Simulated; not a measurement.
# How long does PBE0 take for TcHO3?

TcHO3 has 5 atoms, and is taken here with a charge of −1 and with spin multiplicity 2. A run at the PBE0-D4/def2-TZVPD level (169 basis functions) finished in 6.5 s, on 4 threads of an Arm Neoverse V1, building on an earlier run. Every run below took under a minute.

Neighbour distances: Tc–O 1.69 Å, Tc–H 1.67 Å. Single points, run with an electronic-structure code. Settings: def2-TZVPD (169 functions); unrestricted; no search from other starts; core potential; started from an earlier run. Each one ran with 4 threads of an Arm Neoverse V1.
- PBE-D4: 4.8 s; energy −307.15464 hartree
- r²SCAN-D4: 11 s; energy −307.26790 hartree
- PBE0-D4: 6.5 s; energy −307.05384 hartree

No ratio to PBE-D4 is drawn for r²SCAN-D4 or PBE0-D4, because of a start from an earlier run. The highest filled level lies above zero in at least one run, where the extra charge is then held only by the finite basis.

The PBE0-D4 run was launched with `dft run in.yaml --threads 4 --pin off --events-out ev --progress --plain --max-ram 3916MiB`.

Each time is the wall time of a single run on a host shared with other jobs, which makes it rough. The times of the program are those of a development build of December 2026. The results hold for the settings shown, and need not be converged.
